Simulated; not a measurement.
# CH2AlO: results and run times by method

CH2AlO (SMILES [CH2]1[O+]=[Al-2]1) has 5 atoms, and is taken here with a charge of −1 and with spin multiplicity 1. A run at the CCSD(T)/def2-TZVPPD level (159 basis functions) needed 9.3 s, on 2 threads of an Arm Neoverse V1. Every run below took under ten seconds.

Neighbour distances: Al–O 1.82 Å, Al–C 2.00 Å, C–O 1.44 Å, C–H 1.11 Å. Single points, run with an electronic-structure code. Each one ran with 2 threads of an Arm Neoverse V1.
- PBE0 (def2-TZVPD, 138 functions; also forces): 2.0 s; energy −356.77779 hartree, HOMO–LUMO gap 3.69 eV
- CCSD(T) (def2-TZVPPD, 159 functions; 7 frozen orbitals): 9.3 s; energy −356.37249 hartree, correlation energy −0.53372 hartree

No ratio is drawn from the two times, since the runs differ in settings. The highest filled level lies above zero in at least one run, where the extra charge is then held only by the finite basis.

Another geometry was used too. Neighbour distances: Al–O 1.77 Å, Al–C 2.02 Å, C–O 1.49 Å, C–H 1.12 Å. Single point, computed with an electronic-structure code. Settings: def2-SVPD (83 functions); no search from other starts. r²SCAN-D4 took 1.1 s on 2 threads of an Arm Neoverse V1. Result: energy −356.71788 hartree.

The CCSD(T)/def2-TZVPPD run was launched with `dft run input.yaml --threads 2 --pin off --max-ram 4350MiB --events-out events.jsonl --progress --plain --runs-dir runs`.

Times are wall-clock times, each measured once on a host shared with other jobs, which makes it rough. The times of the program are those of a development build of December 2026. Unless noted, its times include a search for a lower state from other starts. Results belong to these settings; their convergence is not shown here.
